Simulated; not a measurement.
What PBE and CCSD(T) cost for CH2InO

CH2InO (SMILES O=[C][InH2]) has 5 atoms, and is taken here as neutral and with spin multiplicity 2. A run at the CCSD(T)/def2-TZVPP level (140 basis functions) finished in 96 s, on 2 threads of an Arm Neoverse V2. Every run below took under five minutes.

Neighbour distances: In–C 2.28 Å, C–O 1.14 Å, In–H 1.72 Å. Single points, run with an electronic-structure code. Settings: def2-TZVPP (140 functions); unrestricted; core potential. Each one ran with 2 threads of an Arm Neoverse V2.

Method     Energy (hartree)  Correlation energy (hartree)  Wall time  Notes
PBE-D4     −304.52369        –                             2.6 s
r²SCAN-D4  −304.65989        –                             5.5 s
B3LYP-D4   −304.72276        –                             3.0 s
PBE0-D4    −304.51675        –                             2.8 s
ωB97M-V    −304.55542        –                             12 s
CCSD(T)    −303.78436        −0.68552                      96 s       6 frozen orbitals

No ratio to PBE-D4 is drawn for the higher levels, because of different settings or searches for a lower state.

Another geometry was used too. Neighbour distances: In–C 2.42 Å, C–O 1.14 Å, In–H 1.75 Å. Single points, computed with an electronic-structure code. Settings: def2-SVP (64 functions); unrestricted; core potential. Each run used 1 thread of an Arm Neoverse V2.

Method  Energy (hartree)  Correlation energy (hartree)  Wall time  Notes
PBE     −304.37706        –                             1.8 s
HF      −302.95641        –                             0.90 s
MP2     −303.33707        −0.38066                      0.78 s     6 frozen orbitals

No ratio to PBE is drawn for MP2, because of searches for a lower state.

The CCSD(T)/def2-TZVPP run was launched with:
    dft run in.yaml --threads 2 --pin off --events-out ev --progress --plain --max-ram 4352MiB

Each time is the wall time of a single run on a host shared with other jobs, which makes it rough. The program was a development build of December 2026, and later builds may differ in speed. Unless noted, its times include a search for a lower state from other starts. Results belong to these settings; their convergence is not shown here.
